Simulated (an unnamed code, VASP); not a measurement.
# La8Zn2Ga6O24: PBEsol and HSE06

The system is a supercell of composition La8Zn2Ga6O24. A run at the HSE06 level (40 atoms, 1×1×1 shifted k mesh) took 2.3 min in the unnamed code, on 7 threads of an Arm Neoverse V2.

Cell: 40 atoms, edges of 7.729 Å, angles of 90°, 11.54 Å³ per atom. Single point with forces, populations and analysis of states, computed with the unnamed code. Settings: plane waves to 420 eV with PAW; a 1×1×1 shifted k mesh; no spin polarisation; symmetry off. HSE06 took 2.3 min on 7 threads of an Arm Neoverse V2. Result: gap 0.69 eV, largest force 0.175 eV/Å.

At one k point in this cell, the results of HSE06 may be off.

The cell is the same as above. Single point with forces and stress, computed with VASP 6.6.1. Settings: plane waves to 520 eV with PAW (Ga_d, La, O, Zn); a 1×1×1 shifted k mesh; no spin polarisation; symmetry off. PBEsol result: gap 0.16 eV, pressure 4.4 GPa, largest force 0.170 eV/Å.

The HSE06 run was launched with `dft run in.yaml --threads 7 --pin off --max-ram 13300MiB --runs-dir r --events-out ev --progress --plain`.

Each time is the wall time of a single run on a shared host, where other jobs can slow it. The times of the unnamed code are those of a development build of December 2026. Gaps lie between the cell's highest filled and lowest empty level on the k mesh. The 1×1×1 mesh is coarse, and a denser one would cost more. Results belong to these settings; their convergence is not shown here.
